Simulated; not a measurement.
# The cost of calculations on Si7O6

Si7O6 has 13 atoms, and is taken here as neutral and with spin multiplicity 1. A run at the PBE0-D4/def2-TZVP level (445 basis functions) finished in 61 s, on 4 threads of an Arm Neoverse N1.

Neighbour distances: Si–Si 2.40 to 2.57 Å, Si–O 1.63 to 1.74 Å. Single points, computed with an electronic-structure code. Settings: def2-TZVP (445 functions); no search from other starts. Each one ran with 4 threads of an Arm Neoverse N1.
- LDA (started from an earlier run): 13 s; energy −2467.26653 hartree, HOMO–LUMO gap 0.16 eV
- PBE-D4 (started from an earlier run): 22 s; energy −2476.98369 hartree, HOMO–LUMO gap 0.18 eV
- PBE0-D4: 61 s; energy −2477.11521 hartree, HOMO–LUMO gap 1.44 eV

No ratio to PBE-D4 is drawn for PBE0-D4, since the runs differ in settings.

The PBE0-D4 run was launched with `dft run in.yaml --threads 4 --pin off --events-out ev --progress --plain --max-ram 6963MiB`.

Each time is the wall time of a single run on a shared host, where other jobs can slow it. The program was a development build of December 2026, and later builds may differ in speed. The results hold for the settings shown, and need not be converged.
